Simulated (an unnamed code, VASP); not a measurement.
# The cost of calculations on PH4Br

The system is a crystal of composition PH4Br. A relaxation of cell and atoms at the r²SCAN+rVV10 level (6 atoms, 10×10×6 k mesh) took 2.9 min in the unnamed code, on 2 threads of an AMD EPYC 7R13 (Zen 3).

Starting cell: 6 atoms, space group Cmmm, edges of 6.032, 6.032 and 5.015 Å, angles of 90°, 90° and 155.9°, 12.43 Å³ per atom. Relaxation of cell and atoms, run with the unnamed code. Further output: fields on a grid. Settings: plane waves to 500 eV with PAW; a 10×10×6 k mesh; no spin polarisation. r²SCAN+rVV10 took 2.9 min on 2 threads of an AMD EPYC 7R13 (Zen 3). Result: relaxed volume 15.70 Å³/atom, no gap.

The cell is the same as at the start above. Single point with forces and stress, run with VASP 6.6.1. Settings: plane waves to 500 eV with PAW (Br, H, P); a 6×6×6 k mesh; no spin polarisation; PBEsol. Result: no gap, pressure −0.1 GPa.

The r²SCAN+rVV10 run was launched with `dft run input.yaml --threads 2 --pin off --max-ram 20275MiB --backend cpu --events-out ev --progress --plain --runs-dir out`.

Times are wall-clock times, each measured once on a host shared with other jobs, which makes it rough. The times of the unnamed code are those of a development build of December 2026. The results hold for the settings shown, and need not be converged.
